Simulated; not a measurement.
# How long does r²SCAN take for Hf2Cl5?

The system is a crystal of composition Hf2Cl5. A run at the r²SCAN level (7 atoms, 6×6×8 k mesh) took 1.7 min, on 1 thread of an Arm Neoverse V2. Every run below took under five minutes.

Cell: 7 atoms, space group C2/m, edges of 7.759, 7.759 and 4.349 Å, angles of 98°, 98° and 122.8°, 30.07 Å³ per atom. Single points with forces and stress, computed with an electronic-structure code. Settings: a 6×6×8 k mesh; no spin polarisation. Each run used 1 thread of an Arm Neoverse V2.
- PBE (plane waves to 420 eV with PAW; also bands on a path, DOS, Bader charges, populations and fields on a grid): 4.3 min; no gap, pressure 0.0 GPa, largest force 0.001 eV/Å
- r²SCAN (plane waves to 500 eV with PAW): 1.7 min; no gap, pressure −0.8 GPa, largest force 0.222 eV/Å

No cost ratio is given, since the runs differ in settings.

The r²SCAN run was launched with `dft run input.yaml --threads 1 --pin off --max-ram 2560MiB --backend cpu --events-out ev --progress --plain --runs-dir out`.

Times are wall-clock times, each measured once on a shared host, where other jobs can slow it. The times of the program are those of a development build of December 2026. Results belong to these settings; their convergence is not shown here.
